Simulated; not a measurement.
# What PBE and HSE06 cost for B4AsP3

The system is a crystal of composition B4AsP3. A run at the HSE06 level (8 atoms, 4×4×4 k mesh) took 74 s, on 4 threads of an Arm Neoverse V1. Every run below took under five minutes.

Cell: 8 atoms, space group I-42m, edges of 5.628 Å, angles of 131.8°, 131.8° and 70.6°, 12.14 Å³ per atom. Single points with forces, stress and bands on a path, computed with an electronic-structure code. Settings: no spin polarisation. Hardware for each run: 4 threads of an Arm Neoverse V1.

| Method | Basis | k mesh | Gap (eV) | Pressure (GPa) | Largest force (eV/Å) | Wall time | Notes |
| --- | --- | --- | --- | --- | --- | --- | --- |
| PBE | PAW, 420 eV | 8×8×8 | 1.21 | 1.5 | 0.063 | 9.3 s |  |
| r²SCAN | PAW, 500 eV | 8×8×8 | 1.39 | 0.0 | 0.002 | 13 s | also fields on a grid |
| HSE06 | PAW, 420 eV | 4×4×4 | 1.92 | −1.3 | 0.005 | 74 s |  |
| PBE0 | PAW, 420 eV | 4×4×4 | 2.60 | −1.5 | 0.010 | 73 s |  |

No ratio to PBE is drawn for r²SCAN, HSE06 or PBE0, since the runs differ in settings.

Starting cell: 8 atoms, space group I-42m, edges of 5.647 Å, angles of 131.8°, 131.8° and 70.6°, 12.26 Å³ per atom. Relaxation of cell and atoms, computed with an electronic-structure code. Further output: fields on a grid. Settings: plane waves to 500 eV with PAW; an 8×8×8 k mesh; no spin polarisation. r²SCAN took 36 s on 4 threads of an Arm Neoverse V1. Result: relaxed volume 12.14 Å³/atom, gap 1.39 eV.

The HSE06 run was launched with `dft run input.yaml --threads 4 --pin off --max-ram 6451MiB --backend cpu --events-out ev --progress --plain --runs-dir out`.

Times are wall-clock times, each measured once on a shared host, where other jobs can slow it. The program was a development build of December 2026, and later builds may differ in speed. Gaps are read on the k mesh, which can miss the band edges. Results belong to these settings; their convergence is not shown here.
